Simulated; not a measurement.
# What PBE and PBE0 cost for C16H10Se4

C16H10Se4 has 30 atoms, and is taken here with a charge of −1 and with spin multiplicity 2. A run at the PBE0-D4/def2-TZVP level (748 basis functions) needed 14 s, on one NVIDIA H100 GPU and 2 threads of an AMD EPYC 7R13 (Zen 3). Every run below took under a minute.

Neighbour distances: C–Se 1.87 to 1.90 Å, C–C 1.38 to 1.44 Å, C–H 1.10 Å. Single points, run with an electronic-structure code. Settings: def2-TZVP (748 functions); unrestricted; no search from other starts; density fitting. Hardware for each run: one NVIDIA H100 GPU and 2 threads of an AMD EPYC 7R13 (Zen 3).

| Method | Energy (hartree) | Wall time | Notes |
| --- | --- | --- | --- |
| PBE-D4 | −10220.01475 | 7.5 s | started from an earlier run |
| PBE0-D4 | −10220.33967 | 14 s |  |

No cost ratio is given, since the runs differ in settings. The highest filled level lies above zero in at least one run, where the extra charge is then held only by the finite basis.

The PBE0-D4 run was launched with `dft run in.yaml --threads 2 --pin off --events-out ev --progress --plain --max-ram 32768MiB --backend cuda --devices 0, --max-vram 18GiB`.

Times are wall-clock times, each measured once on a shared host, where other jobs can slow it. Other jobs may have used the GPU too. The times of the program are those of a development build of December 2026. The results hold for the settings shown, and need not be converged.
